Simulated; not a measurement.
# B31BiN32: results and run times by method

The system is a supercell of composition B31BiN32 with a charge of −1 per cell. A run at the HSE06 level (64 atoms, 1×1×1 shifted k mesh) needed 2.0 min, on 7 threads of an Arm Neoverse V2. Every run below took under five minutes.

Starting cell: 64 atoms, edges of 7.212 Å, angles of 90°, 5.86 Å³ per atom. Relaxation of the atoms, run with an electronic-structure code. Further output: populations. Settings: plane waves to 420 eV with PAW; a 1×1×1 shifted k mesh; spin-polarised; symmetry off. PBEsol took 56 s on 7 threads of an Arm Neoverse V2. Result: gap 0.20 eV, net moment 1.00 μB.

Cell: 64 atoms, edges of 7.212 Å, angles of 90°, 5.86 Å³ per atom. Its atoms' positions may differ from those above. Single point with forces, populations and analysis of states, computed with an electronic-structure code. Settings: plane waves to 420 eV with PAW; a 1×1×1 shifted k mesh; spin-polarised; symmetry off. HSE06 took 2.0 min on 7 threads of an Arm Neoverse V2. Result: gap 0.82 eV, largest force 0.510 eV/Å, net moment 1.00 μB.

At one k point in this cell, the results of HSE06 may be off. The forces show that the atoms are well away from equilibrium.

The HSE06 run was launched with `dft run in.yaml --threads 7 --pin off --max-ram 13300MiB --runs-dir r --events-out ev --progress --plain`.

Times are wall-clock times, each measured once on a shared host, where other jobs can slow it. The program was a development build of December 2026, and later builds may differ in speed. With spin, its times can include a search for a lower state. Gaps lie between the cell's highest filled and lowest empty level on the k mesh. The 1×1×1 mesh is coarse, and a denser one would cost more. The results hold for the settings shown, and need not be converged.
